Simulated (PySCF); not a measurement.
# The cost of calculations on C5H5

C5H5 (SMILES c1c2[c+]1CC2) has 10 atoms, and is taken here with a charge of +1 and with spin multiplicity 1. A run at the CCSD(T)/6-31+G* level (100 basis functions) finished in 63 s in PySCF, on 1 thread of an Intel Xeon at 2.5 GHz (Skylake/Cascade Lake). Every run below took under five minutes.

Neighbour distances: C–C 1.35 to 1.65 Å, C–H 1.07 to 1.09 Å. Single points, run with PySCF 2.14.0. Hardware for each run: 1 thread of an Intel Xeon at 2.5 GHz (Skylake/Cascade Lake).
- r²SCAN (6-311+G**, 140 functions; also forces): 2.9 min; energy −193.00166 hartree, HOMO–LUMO gap 3.32 eV
- HF (def2-SVP, 95 functions; also forces): 20 s; energy −191.64742 hartree, HOMO–LUMO gap 12.06 eV
- B3LYP (6-31G*, 85 functions; Cartesian functions; also forces): 38 s; energy −193.07433 hartree, HOMO–LUMO gap 4.74 eV
- CAM-B3LYP (def2-SVP, 95 functions; also forces): 77 s; energy −192.80334 hartree, HOMO–LUMO gap 7.68 eV
- PBE0 (def2-SVP, 95 functions; also forces): 62 s; energy −192.69480 hartree, HOMO–LUMO gap 5.11 eV
- CCSD(T) (6-31+G*, 100 functions; 5 frozen orbitals): 63 s; energy −192.48833 hartree, correlation energy −0.68874 hartree

With matching settings and hardware, PBE0/def2-SVP took about 3.1 times as long as HF/def2-SVP. No ratio to HF/def2-SVP is drawn for B3LYP/6-31G* or CCSD(T)/6-31+G*, since the runs differ in settings.

The CCSD(T)/6-31+G* run was launched with `OMP_NUM_THREADS=1 python calc.py`.

Each time is the wall time of a single run on a host shared with other jobs, which makes it rough. The results hold for the settings shown, and need not be converged.
